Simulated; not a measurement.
# GaBHOF: results and run times by method

GaBHOF (SMILES F[B]1[O][GaH]1) has 5 atoms, and is taken here as neutral and with spin multiplicity 1. A run at the CCSD(T)/def2-TZVPP level (155 basis functions) needed 46 s, on 2 threads of an Arm Neoverse V1. Every run below took under a minute.

Neighbour distances include: Ga–O 2.02 Å, Ga–B 2.00 Å, B–F 1.31 Å, B–O 1.30 Å. Single points, computed with an electronic-structure code. Each one ran with 2 threads of an Arm Neoverse V1.

| Method | Basis | Energy (hartree) | Correlation energy (hartree) | HOMO–LUMO gap (eV) | Dipole (D) | Wall time | Notes |
| --- | --- | --- | --- | --- | --- | --- | --- |
| LDA | def2-TZVPP (155 functions) | −2121.07300 | – | 3.00 | – | 1.1 s |  |
| BLYP-D4 | def2-TZVPP (155 functions) | −2125.59684 | – | 3.04 | – | 1.8 s |  |
| B97M-V | def2-TZVPP (155 functions) | −2125.12217 | – | 3.35 | – | 6.5 s |  |
| r²SCAN-D4 | def2-TZVPP (155 functions) | −2125.43573 | – | 3.48 | 2.40 | 4.3 s | also forces |
| HSE06-D4 | def2-TZVPP (155 functions) | −2125.06517 | – | 4.14 | – | 2.7 s |  |
| PBE0-D4 | def2-TZVPP (155 functions) | −2125.07442 | – | 4.90 | – | 2.2 s |  |
| r²SCANh-D4 | def2-TZVPP (155 functions) | −2125.41159 | – | 4.16 | – | 4.7 s |  |
| B2PLYP | def2-TZVPP (155 functions) | −2125.05154 | – | – | – | 4.5 s | 12 frozen orbitals |
| MP2 | def2-QZVPP (290 functions) | −2124.11842 | −1.09618 | – | – | 17 s | 12 frozen orbitals |
| RPA@PBE | def2-TZVPP (155 functions) | −2124.11842 | −1.21328 | – | – | 6.5 s | 12 frozen orbitals |
| CCSD(T) | def2-TZVPP (155 functions) | −2123.80353 | −0.83090 | – | – | 46 s | 12 frozen orbitals |

On like hardware and at like settings, B2PLYP/def2-TZVPP took about 4.2 times as long as LDA/def2-TZVPP, RPA@PBE/def2-TZVPP about 6.2 times and CCSD(T)/def2-TZVPP about 44 times. No ratio to LDA/def2-TZVPP is drawn for r²SCAN-D4/def2-TZVPP or MP2/def2-QZVPP, since the runs differ in settings.

The CCSD(T)/def2-TZVPP run was launched with `dft run in.yaml --threads 2 --pin off --events-out ev --progress --plain --max-ram 4352MiB`.

Each time is the wall time of a single run on a host shared with other jobs, which makes it rough. The program was a development build of December 2026, and later builds may differ in speed. Unless noted, its times include a search for a lower state from other starts. The results hold for the settings shown, and need not be converged.
